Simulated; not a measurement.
# How long does r²SCAN take for La2TaO5?

The system is a crystal of composition La2TaO5. A run at the r²SCAN level (16 atoms, 8×8×4 k mesh) needed 87 s, on 1 thread of an AMD EPYC 9R45 (Zen 5).

Cell: 16 atoms, space group Cmcm, edges of 6.440, 6.440 and 11.011 Å, angles of 90°, 90° and 143.1°, 17.14 Å³ per atom. Single points with forces and stress, computed with an electronic-structure code. Settings: an 8×8×4 k mesh; no spin polarisation. Hardware for each run: 1 thread of an AMD EPYC 9R45 (Zen 5).
- PBE (plane waves to 420 eV with PAW; also bands on a path, DOS, populations and fields on a grid): 2.6 min; no gap, pressure 0.0 GPa, largest force 0.004 eV/Å
- r²SCAN (plane waves to 500 eV with PAW): 87 s; no gap, pressure −2.2 GPa, largest force 0.311 eV/Å

No ratio is drawn from the two times, since the runs differ in settings.

The r²SCAN run was launched with `dft run input.yaml --threads 1 --pin off --max-ram 2560MiB --backend cpu --events-out ev --progress --plain --runs-dir out`.

Times are wall-clock times, each measured once on a host shared with other jobs, which makes it rough. The program was a development build of December 2026, and later builds may differ in speed. The results hold for the settings shown, and need not be converged.
